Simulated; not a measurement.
# NbS2 at 3 levels of theory: results, times and hardware

NbS2 has 3 atoms, and is taken here with a charge of −1 and with spin multiplicity 1. A run at the PBE0-D4/def2-TZVPD level (132 basis functions) finished in 5.0 s, on 4 threads of an Arm Neoverse V2. Every run below took under a minute.

Neighbour distances: Nb–S 2.32 Å, S–S 2.06 Å. Single points, computed with an electronic-structure code. Settings: def2-TZVPD (132 functions); core potential. Each run used 4 threads of an Arm Neoverse V2.
- PBE-D4 (no search from other starts; started from an earlier run): 1.8 s; energy −853.06157 hartree
- r²SCAN-D4 (no search from other starts; started from an earlier run): 18 s; energy −853.33246 hartree, HOMO–LUMO gap 0.00 eV
- PBE0-D4: 5.0 s; energy −853.07786 hartree, HOMO–LUMO gap 1.66 eV

No ratio to PBE-D4 is drawn for r²SCAN-D4 or PBE0-D4, because of different settings or a start from an earlier run. The highest filled level lies above zero in at least one run, where the extra charge is then held only by the finite basis.

The PBE0-D4 run was launched with `dft run in.yaml --threads 4 --pin off --events-out ev --progress --plain --max-ram 3916MiB`.

Times are wall-clock times, each measured once on a host shared with other jobs, which makes it rough. The times of the program are those of a development build of December 2026. Unless noted, its times include a search for a lower state from other starts. The results hold for the settings shown, and need not be converged.
